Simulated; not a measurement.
# How long does CCSD(T) take for C5H4FNO?

C5H4FNO (SMILES O=Cc1cc(F)c[nH]1) has 12 atoms, and is taken here as neutral and with spin multiplicity 1. A run at the CCSD(T)/def2-SVP level (132 basis functions) needed 63 s, on 2 threads of an Arm Neoverse V1. Every run below took under five minutes.

Neighbour distances include: C–F 1.33 Å, C–O 1.22 Å, C–N 1.36 to 1.37 Å, C–C 1.40 to 1.45 Å. Single points, run with an electronic-structure code. Each run used 2 threads of an Arm Neoverse V1.
- MP2 (def2-TZVPP, 304 functions; 8 frozen orbitals): 18 s; energy −422.01580 hartree, correlation energy −1.46079 hartree
- CCSD(T) (def2-SVP, 132 functions; 8 frozen orbitals): 63 s; energy −421.31280 hartree, correlation energy −1.24720 hartree

No ratio is drawn from the two times, since the runs differ in settings.

Another geometry was used too. Neighbour distances include: C–F 1.34 Å, C–O 1.21 Å, C–N 1.35 to 1.37 Å, C–C 1.38 to 1.44 Å. Single point, computed with an electronic-structure code. Settings: def2-SVP (132 functions); no search from other starts. r²SCAN-D4 took 3.6 s on 2 threads of an Arm Neoverse V1. Result: energy −422.20038 hartree, HOMO–LUMO gap 3.80 eV.

The CCSD(T)/def2-SVP run was launched with `dft run input.yaml --threads 2 --pin off --max-ram 5220MiB --events-out events.jsonl --progress --plain --runs-dir runs`.

Times are wall-clock times, each measured once on a host shared with other jobs, which makes it rough. The program was a development build of December 2026, and later builds may differ in speed. Unless noted, its times include a search for a lower state from other starts. The results hold for the settings shown, and need not be converged.
